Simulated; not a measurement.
The cost of calculations on Pa

The system is a periodic cell of composition Pa. A run at the HSE06 level (1 atom, 1×1×1 k mesh) finished in 1.9 min, on 4 threads of an Arm Neoverse V2.

Cell: 1 atom, edges of 14.000, 14.400 and 14.800 Å, angles of 90°. Single points, computed with an electronic-structure code. Settings: a 1×1×1 k mesh; spin-polarised; symmetry off.

Method  Basis                      Gap (eV)  Net moment (μB)  Wall time  Hardware
PBE     PAW (another set), 420 eV  0.27      3.00             65 s       4 threads, Arm Neoverse V2
RPBE    PAW (another set), 420 eV  0.36      3.00             90 s       4 threads, Arm Neoverse V2
r²SCAN  PAW (another set), 500 eV  1.01      3.00             24 min     4 threads, Intel Xeon Platinum 8488C (Sapphire Rapids)
HSE06   PAW (another set), 420 eV  1.47      3.00             1.9 min    4 threads, Arm Neoverse V2
PBE0    PAW (another set), 420 eV  2.23      3.00             1.8 min    4 threads, Arm Neoverse V2

No ratio to PBE is drawn for r²SCAN, HSE06 or PBE0, because of different hardware or settings or searches for a lower state. From PBE to HSE06 the gap goes from 0.27 to 1.47 eV.

The HSE06 run was launched with:
    dft run input.yaml --threads 4 --pin off --max-ram 10240MiB --backend cpu --events-out ev --progress --plain --runs-dir out

Times are wall-clock times, each measured once on a host shared with other jobs, which makes it rough. The times of the program are those of a development build of December 2026. With spin, its times can include a search for a lower state. Gaps lie between the cell's highest filled and lowest empty level on the k mesh. Results belong to these settings; their convergence is not shown here.
